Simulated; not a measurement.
# How long does PBE0 take for CdB9?

CdB9 has 10 atoms, and is taken here with a charge of +1 and with spin multiplicity 3, which need not be its ground state. A run at the PBE0-D4/def2-TZVP level (319 basis functions) needed 59 s, on 6 threads of an AMD EPYC. Every run below took under five minutes.

Neighbour distances: Cd–B 2.31 Å, B–B 1.57 to 1.95 Å. Single points, computed with an electronic-structure code. Settings: def2-TZVP (319 functions); unrestricted; no search from other starts; core potential. Each one ran with 6 threads of an AMD EPYC.

| Method | Energy (hartree) | Wall time | Notes |
| --- | --- | --- | --- |
| PBE-D4 | −390.61155 | 20 s | started from an earlier run |
| B97M-V | −391.07462 | 41 s | started from an earlier run |
| PBE0-D4 | −390.62566 | 59 s |  |

No ratio to PBE-D4 is drawn for B97M-V or PBE0-D4, because of different settings or a start from an earlier run.

The PBE0-D4 run was launched with `dft run in.yaml --threads 6 --pin off --events-out ev --progress --plain --max-ram 7833MiB`.

Each time is the wall time of a single run on a shared host, where other jobs can slow it. The times of the program are those of a development build of December 2026. Results belong to these settings; their convergence is not shown here.
